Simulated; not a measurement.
# AlSnSiNH6: results and run times by method

AlSnSiNH6 has 10 atoms, and is taken here as neutral and with spin multiplicity 1. A run at the r²SCAN-D4/def2-SVP level (106 basis functions) needed 1.4 s, on 2 threads of an Intel Xeon 6975P-C (Granite Rapids).

Neighbour distances include: Sn–N 2.08 Å, Al–Si 2.83 Å, Si–N 1.76 Å, Al–N 1.82 Å. Single points, run with an electronic-structure code. Each one ran with 2 threads of an Intel Xeon 6975P-C (Granite Rapids).

| Method | Basis | Energy (hartree) | HOMO–LUMO gap (eV) | Wall time | Notes |
| --- | --- | --- | --- | --- | --- |
| r²SCAN-D4 | def2-SVP (106 functions) | −804.37566 | 2.82 | 1.4 s | no search from other starts; core potential |
| HF | STO-3G (56 functions) | −6545.14184 | – | 0.40 s |  |

No cost ratio is given, since the runs differ in settings.

The r²SCAN-D4/def2-SVP run was launched with `dft run input.yaml --threads 2 --pin off --max-ram 4350MiB --events-out events.jsonl --progress --plain --runs-dir runs`.

Times are wall-clock times, each measured once on a host shared with other jobs, which makes it rough. The times of the program are those of a development build of December 2026. Unless noted, its times include a search for a lower state from other starts. The results hold for the settings shown, and need not be converged.
